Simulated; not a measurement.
# How long does CCSD(T) take for CuH?

CuH has 2 atoms, and is taken here with a charge of +1 and with spin multiplicity 2. A run at the CCSD(T)/def2-TZVPP level (78 basis functions) took 17 s, on one NVIDIA H100 GPU and 2 threads of an AMD EPYC 7R13 (Zen 3). Every run below took under a minute.

Neighbour distances: Cu–H 1.49 Å. Single points, computed with an electronic-structure code.

| Method | Basis | Energy (hartree) | Correlation energy (hartree) | Wall time | Hardware | Notes |
| --- | --- | --- | --- | --- | --- | --- |
| PBE | def2-SVP (36 functions) | −1640.24595 | – | 15 s | 1 thread, Intel Xeon at 2.5 GHz | unrestricted |
| revPBE | def2-SVP (36 functions) | −1640.40078 | – | 13 s | 1 thread, Intel Xeon at 2.5 GHz | unrestricted |
| r²SCAN | def2-SVP (36 functions) | −1640.48514 | – | 8.0 s | 1 thread, Intel Xeon at 2.5 GHz | unrestricted |
| HF | def2-SVP (36 functions) | −1638.95882 | – | 7.0 s | 1 thread, Intel Xeon at 2.5 GHz | unrestricted |
| B3LYP | def2-SVP (36 functions) | −1640.54809 | – | 5.5 s | 1 thread, Intel Xeon at 2.5 GHz | unrestricted |
| PBE0 | def2-SVP (36 functions) | −1640.25656 | – | 5.5 s | 1 thread, Intel Xeon at 2.5 GHz | unrestricted |
| ωB97M-V | def2-SVP (36 functions) | −1640.40771 | – | 16 s | 1 thread, Intel Xeon at 2.5 GHz | unrestricted |
| B2PLYP | def2-SVP (36 functions) | −1640.16613 | – | 9.6 s | 1 thread, Intel Xeon at 2.5 GHz | 9 frozen orbitals; unrestricted |
| MP2 | def2-SVP (36 functions) | −1639.26118 | −0.30236 | 20 s | 1 thread, Intel Xeon at 2.5 GHz | 5 frozen orbitals; unrestricted; also forces |
| RPA@PBE | def2-SVP (36 functions) | −1639.31040 | −0.37933 | 16 s | 1 thread, Intel Xeon at 2.5 GHz | 9 frozen orbitals; unrestricted |
| SC-NEVPT2(7,7) | def2-SVP (36 functions) | −1639.21292 | – | 47 s | 1 thread, Intel Xeon at 2.5 GHz | frozen core; restricted open-shell; also forces |
| CCSD(T) | def2-TZVPP (78 functions) | −1639.61954 | −0.43948 | 17 s | 1 × NVIDIA H100 + 2 threads, AMD EPYC 7R13 (Zen 3) | 9 frozen orbitals; unrestricted |

No ratio to PBE/def2-SVP is drawn for the higher levels, because of different hardware or settings or searches for a lower state. Some correlated runs don't start from the lowest Hartree–Fock determinant. The T1 diagnostic reaches 0.048, so coupled cluster is less dependable here than usual. A busy host probably lengthened several of these runs.

The CCSD(T)/def2-TZVPP run was launched with `dft run in.yaml --threads 2 --pin off --events-out ev --progress --plain --max-ram 15360MiB --backend cuda --devices 0, --max-vram 18GiB`.

Each time is the wall time of a single run on a shared host, where other jobs can slow it. Other jobs may have used the GPU too. The program was a development build of December 2026, and later builds may differ in speed. Unless noted, its times include a search for a lower state from other starts. The results hold for the settings shown, and need not be converged.
